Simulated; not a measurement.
# How long does HSE06 take for B32P31?

The system is a supercell of composition B32P31 with a charge of +2 per cell. A run at the HSE06 level (63 atoms, 1×1×1 shifted k mesh) needed 7.2 min, on 7 threads of an Arm Neoverse V2.

Starting cell: 63 atoms, edges of 9.040 Å, angles of 90°, 11.73 Å³ per atom. Relaxation of the atoms, run with an electronic-structure code. Further output: populations. Settings: plane waves to 420 eV with PAW; a 1×1×1 shifted k mesh; spin-polarised; symmetry off. PBEsol took 44 s on 7 threads of an Arm Neoverse V2. Result: gap 0.06 eV, net moment 0.90 μB.

Cell: 63 atoms, edges of 9.040 Å, angles of 90°, 11.73 Å³ per atom. Its atoms' positions may differ from those above. Single point with forces, populations and analysis of states, run with an electronic-structure code. Settings: plane waves to 420 eV with PAW; a 1×1×1 shifted k mesh; spin-polarised; symmetry off. HSE06 took 7.2 min on 7 threads of an Arm Neoverse V2. Result: largest force 1.052 eV/Å.

At one k point in this cell, the results of HSE06 may be off. The forces show that the atoms are well away from equilibrium.

The HSE06 run was launched with `dft run in.yaml --threads 7 --pin off --max-ram 13300MiB --runs-dir r --events-out ev --progress --plain`.

Times are wall-clock times, each measured once on a shared host, where other jobs can slow it. The program was a development build of December 2026, and later builds may differ in speed. With spin, its times can include a search for a lower state. Gaps lie between the cell's highest filled and lowest empty level on the k mesh. The results hold for the settings shown, and need not be converged.
